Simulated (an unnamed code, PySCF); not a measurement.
# C4H7F2NO: results and run times by method

C4H7F2NO (SMILES CNC(=O)CC(F)F) has 15 atoms, and is taken here as neutral and with spin multiplicity 1. A run at the CCSD(T)/def2-SVP level (147 basis functions) needed 59 s in the unnamed code, on 4 threads of an Arm Neoverse V1.

Neighbour distances include: C–F 1.35 to 1.36 Å, C–O 1.21 Å, C–N 1.35 to 1.44 Å, C–C 1.52 to 1.53 Å. NMR calculations with field gradients, run with PySCF 2.14.0 (with in-house routines). Settings: density fitting. Each one ran with 1 thread of an Intel Xeon at 2.7 GHz.

| Method | Basis | Mean C shielding (ppm) | Mean H shielding (ppm) | HOMO–LUMO gap (eV) |
| --- | --- | --- | --- | --- |
| BLYP | 6-31G* (126 functions) | 104.9 | 29.00 | 5.35 |
| PBE0 | pcSseg-1 (171 functions) | 96.2 | 28.07 | 8.05 |

Another geometry was used too. Neighbour distances include: C–F 1.35 Å, C–O 1.22 Å, C–N 1.36 to 1.44 Å, C–C 1.51 to 1.52 Å. Single points, computed with the unnamed code. Each one ran with 4 threads of an Arm Neoverse V1.

| Method | Basis | Energy (hartree) | Correlation energy (hartree) | Wall time | Notes |
| --- | --- | --- | --- | --- | --- |
| MP2 | def2-TZVPP (346 functions) | −485.55614 | −1.59432 | 12 s | 8 frozen orbitals |
| CCSD(T) | def2-SVP (147 functions) | −484.72913 | −1.34298 | 59 s | 8 frozen orbitals |

No cost ratio is given, since the runs differ in settings.

Another geometry was used too. Neighbour distances include: C–F 1.36 Å, C–O 1.21 Å, C–N 1.35 to 1.44 Å, C–C 1.52 to 1.53 Å. Single point, computed with the unnamed code. Settings: def2-SVP (147 functions); no search from other starts. r²SCAN-D4 took 2.1 s on 4 threads of an Arm Neoverse V1. Result: energy −485.71174 hartree.

The CCSD(T)/def2-SVP run was launched with `dft run input.yaml --threads 4 --pin off --max-ram 7830MiB --events-out events.jsonl --progress --plain --runs-dir runs`.

Times are wall-clock times, each measured once on a shared host, where other jobs can slow it. The unnamed code was a development build of December 2026, and later builds may differ in speed. Unless noted, its times include a search for a lower state from other starts. The results hold for the settings shown, and need not be converged.
